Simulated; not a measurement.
# InAlSiH4 at 2 levels of theory: results, times and hardware

InAlSiH4 (SMILES [AlH2][SiH2][In]) has 7 atoms, and is taken here as neutral and with spin multiplicity 1. A run at the CCSD(T)/def2-TZVP level (148 basis functions) needed 17 s, on 1 thread of an Intel Xeon 6975P-C (Granite Rapids). Every run below took under a minute.

Neighbour distances: In–Si 2.80 Å, Al–Si 2.41 Å, Si–H 1.51 Å, Al–H 1.59 Å. Single points, computed with an electronic-structure code. Settings: core potential. Each run used 1 thread of an Intel Xeon 6975P-C (Granite Rapids).
- PBE0 (def2-TZVPD, 178 functions; also forces): 6.3 s; energy −724.22132 hartree, HOMO–LUMO gap 3.18 eV, dipole 2.85 D
- CCSD(T) (def2-TZVP, 148 functions; 14 frozen orbitals): 17 s; energy −722.90681 hartree, correlation energy −0.51423 hartree

No ratio is drawn from the two times, since the runs differ in settings.

The CCSD(T)/def2-TZVP run was launched with `dft run input.yaml --threads 1 --pin off --max-ram 2610MiB --events-out events.jsonl --progress --plain --runs-dir runs`.

Times are wall-clock times, each measured once on a shared host, where other jobs can slow it. The times of the program are those of a development build of December 2026. Unless noted, its times include a search for a lower state from other starts. Results belong to these settings; their convergence is not shown here.
